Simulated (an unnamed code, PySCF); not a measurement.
GaBr3: results and run times by method

GaBr3 (SMILES [Br][Ga]([Br])[Br]) has 4 atoms, and is taken here as neutral and with spin multiplicity 1. A run at the CCSD(T)/def2-TZVPP level (192 basis functions) finished in 1.8 min in the unnamed code, on 4 threads of an Arm Neoverse V2.

Neighbour distances: Ga–Br 2.26 Å. Single points, run with the unnamed code. Each one ran with 4 threads of an Arm Neoverse V2.

Method     Basis                       Energy (hartree)  Correlation energy (hartree)  HOMO–LUMO gap (eV)  Wall time  Notes
LDA        def2-TZVPP (192 functions)  −9633.80420       –                             4.16                0.95 s
revPBE-D4  def2-TZVPP (192 functions)  −9646.70048       –                             4.38                1.6 s
B97M-V     def2-TZVPP (192 functions)  −9645.73956       –                             5.00                7.5 s
r²SCAN-D4  def2-TZVPP (192 functions)  −9647.44801       –                             4.88                4.2 s      also forces
HSE06-D4   def2-TZVPP (192 functions)  −9646.37411       –                             5.72                3.5 s
LC-ωPBE    def2-TZVPP (192 functions)  −9646.17617       –                             11.40               2.3 s
PBE0-D4    def2-TZVPP (192 functions)  −9646.36077       –                             6.48                3.2 s
PBE-QIDH   def2-TZVPP (192 functions)  −9645.09512       –                             –                   5.0 s      36 frozen orbitals
MP2        def2-QZVPP (356 functions)  −9643.10729       −2.22897                      –                   17 s       36 frozen orbitals
RPA@PBE    def2-TZVPP (192 functions)  −9642.12561       −1.51061                      –                   3.2 s      36 frozen orbitals
CCSD(T)    def2-TZVPP (192 functions)  −9641.76278       −1.07163                      –                   1.8 min    36 frozen orbitals

On like hardware and at like settings, PBE-QIDH/def2-TZVPP took about 3.2 times as long as revPBE-D4/def2-TZVPP, RPA@PBE/def2-TZVPP about 2.1 times and CCSD(T)/def2-TZVPP about 68 times. No ratio to revPBE-D4/def2-TZVPP is drawn for r²SCAN-D4/def2-TZVPP or MP2/def2-QZVPP, since the runs differ in settings.

Neighbour distances: Ga–Br 2.26 Å. Single points with forces, computed with PySCF 2.14.0. Hardware for each run: 1 thread of an Intel Xeon at 2.5 GHz (Skylake/Cascade Lake).

Method  Basis                      Energy (hartree)  HOMO–LUMO gap (eV)
BP86    def2-TZVP (192 functions)  −9648.57659       4.27
TPSS    6-31G (108 functions)      −9645.68473       4.37
PBE0    def2-TZVP (192 functions)  −9646.35493       6.48

On like hardware and at like settings, PBE0/def2-TZVP took about as long as BP86/def2-TZVP. No ratio to BP86/def2-TZVP is drawn for TPSS/6-31G, since the runs differ in settings.

The CCSD(T)/def2-TZVPP run was launched with:
    dft run in.yaml --threads 4 --pin off --events-out ev --progress --plain --max-ram 10444MiB

Times are wall-clock times, each measured once on a host shared with other jobs, which makes it rough. The unnamed code was a development build of December 2026, and later builds may differ in speed. Unless noted, its times include a search for a lower state from other starts. The results hold for the settings shown, and need not be converged.
